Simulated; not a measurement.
# How long does CCSD(T) take for C2H7ClHfINO?

C2H7ClHfINO has 14 atoms, and is taken here with a charge of +1 and with spin multiplicity 2. A run at the CCSD(T)/def2-TZVPP level (370 basis functions) finished in 1.8 min, on one NVIDIA H100 GPU and 2 threads of an AMD EPYC 7R13 (Zen 3). Every run below took under five minutes.

Neighbour distances include: Hf–I 2.75 Å, Hf–Cl 2.38 Å, Hf–O 1.90 Å, Hf–N 2.00 Å. The geometry need not be a minimum. Single points, computed with an electronic-structure code. Settings: unrestricted; core potential. Each run used one NVIDIA H100 GPU and 2 threads of an AMD EPYC 7R13 (Zen 3).

| Method | Basis | Energy (hartree) | Correlation energy (hartree) | Wall time | Notes |
| --- | --- | --- | --- | --- | --- |
| PBE | def2-TZVP (293 functions) | −1015.95091 | – | 12 s |  |
| r²SCAN | def2-TZVP (293 functions) | −1016.38264 | – | 16 s |  |
| B3LYP | def2-TZVP (293 functions) | −1016.51118 | – | 14 s |  |
| PBE0 | def2-TZVP (293 functions) | −1015.98536 | – | 11 s |  |
| ωB97M-V | def2-TZVP (293 functions) | −1016.16188 | – | 17 s |  |
| B2PLYP | def2-TZVP (293 functions) | −1015.62816 | – | 15 s | 22 frozen orbitals |
| MP2 | def2-QZVPP (671 functions) | −1014.17624 | −1.29373 | 24 s | 22 frozen orbitals |
| CCSD(T) | def2-TZVPP (370 functions) | −1014.17351 | −1.31530 | 1.8 min | 22 frozen orbitals |

No ratio to PBE/def2-TZVP is drawn for the higher levels, because of different settings or searches for a lower state. A busy host probably lengthened the runs of PBE/def2-TZVP, B3LYP/def2-TZVP and B2PLYP/def2-TZVP.

The CCSD(T)/def2-TZVPP run was launched with `dft run in.yaml --threads 2 --pin off --events-out ev --progress --plain --max-ram 49920MiB --backend cuda --devices 0, --max-vram 37GiB`.

Times are wall-clock times, each measured once on a shared host, where other jobs can slow it. Other jobs may have used the GPU too. The times of the program are those of a development build of December 2026. Unless noted, its times include a search for a lower state from other starts. Results belong to these settings; their convergence is not shown here.
